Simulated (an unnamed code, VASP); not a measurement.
# What r²SCAN cost for CoPb

The system is a crystal of composition CoPb. A relaxation of cell and atoms at the r²SCAN level (6 atoms, 6×6×8 k mesh) finished in 5.9 min in the unnamed code, on 1 thread of an Intel Xeon 6975P-C (Granite Rapids).

Starting cell: 6 atoms, space group P6/mmm, edges of 5.488, 5.488 and 4.290 Å, angles of 90°, 90° and 120°, 18.65 Å³ per atom. Relaxation of cell and atoms, computed with the unnamed code. Further output: populations. Settings: plane waves to 500 eV with PAW; a 6×6×8 k mesh; spin-polarised. r²SCAN took 5.9 min on 1 thread of an Intel Xeon 6975P-C (Granite Rapids). Result: relaxed volume 19.38 Å³/atom, no gap, net moment 4.68 μB.

Another cell: 6 atoms, space group P6/mmm, edges of 5.312, 5.312 and 4.242 Å, angles of 90°, 90° and 120°, 17.28 Å³ per atom. Single point with forces, stress, populations and fields on a grid, run with VASP 6.6.1. Settings: plane waves to 600 eV with PAW (Co, Pb_d); a 6×6×4 k mesh; spin-polarised; PBEsol. Result: no gap, pressure 4.4 GPa.

The r²SCAN run was launched with `dft run input.yaml --threads 1 --pin off --max-ram 2560MiB --backend cpu --events-out ev --progress --plain --runs-dir out`.

Each time is the wall time of a single run on a host shared with other jobs, which makes it rough. The times of the unnamed code are those of a development build of December 2026. With spin, its times can include a search for a lower state. Some runs may not have reached the lowest state. Results belong to these settings; their convergence is not shown here.
